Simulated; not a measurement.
# AlSi2H5O: results and run times by method

AlSi2H5O has 9 atoms, and is taken here with a charge of −1 and with spin multiplicity 2. A run at the CCSD(T)/def2-SVP level (93 basis functions) finished in 25 s, on 1 thread of an Arm Neoverse V2. Every run below took under a minute.

Neighbour distances: Al–Si 2.37 to 2.51 Å, Si–O 1.71 Å, Al–O 1.81 Å, Si–H 1.51 to 1.52 Å. Single points, run with an electronic-structure code. Settings: def2-SVP (93 functions); unrestricted. Each run used 1 thread of an Arm Neoverse V2.

| Method | Energy (hartree) | Correlation energy (hartree) | Wall time | Notes |
| --- | --- | --- | --- | --- |
| PBE | −898.85835 | – | 5.1 s |  |
| r²SCAN | −899.26874 | – | 13 s |  |
| HF | −897.27061 | – | 3.9 s |  |
| B3LYP | −899.44256 | – | 6.9 s |  |
| PBE0-D4 | −898.94719 | – | 7.2 s |  |
| ωB97M-V | −899.27823 | – | 35 s |  |
| MP2 | −897.71654 | −0.44593 | 3.3 s | 16 frozen orbitals |
| CCSD(T) | −897.78279 | −0.51218 | 25 s | 16 frozen orbitals |

No ratio to PBE is drawn for the higher levels, because of different settings or searches for a lower state. MP2 gives 87 % of the correlation energy of CCSD(T).

The CCSD(T) run was launched with `dft run molecule.yaml --threads 1 --pin off --max-ram 3480MiB --events-out events.jsonl --progress --plain --runs-dir runs`.

Each time is the wall time of a single run on a shared host, where other jobs can slow it. The program was a development build of December 2026, and later builds may differ in speed. Unless noted, its times include a search for a lower state from other starts. Results belong to these settings; their convergence is not shown here.
